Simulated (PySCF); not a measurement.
# C4H10OSi: results and run times by method

C4H10OSi (SMILES [SiH3]C1CCCO1) has 16 atoms, and is taken here as neutral and with spin multiplicity 1. An NMR calculation at the B97-2/pcSseg-1 level (159 basis functions) needed 24 s in PySCF, on 1 thread of an Intel Xeon Platinum 8581C (Emerald Rapids).

Neighbour distances include: Si–C 1.91 Å, C–O 1.42 to 1.43 Å, C–C 1.53 Å, Si–H 1.46 to 1.47 Å. NMR calculations, computed with PySCF 2.14.0 (with in-house routines). Settings: pcSseg-1 (159 functions); density fitting. Each one ran with 1 thread of an Intel Xeon Platinum 8581C (Emerald Rapids).
- B97-D (continuum solvent, dichloromethane): 9.7 s; mean C shielding 127.4 ppm, mean H shielding 28.64 ppm, HOMO–LUMO gap 5.67 eV
- B97-2 (continuum solvent, acetone; also field gradients and fields on a grid): 24 s; mean C shielding 134.0 ppm, mean H shielding 28.68 ppm, HOMO–LUMO gap 7.63 eV

No ratio is drawn from the two times, since the runs differ in settings.

Each time is the wall time of a single run on a shared host, where other jobs can slow it. The results hold for the settings shown, and need not be converged.
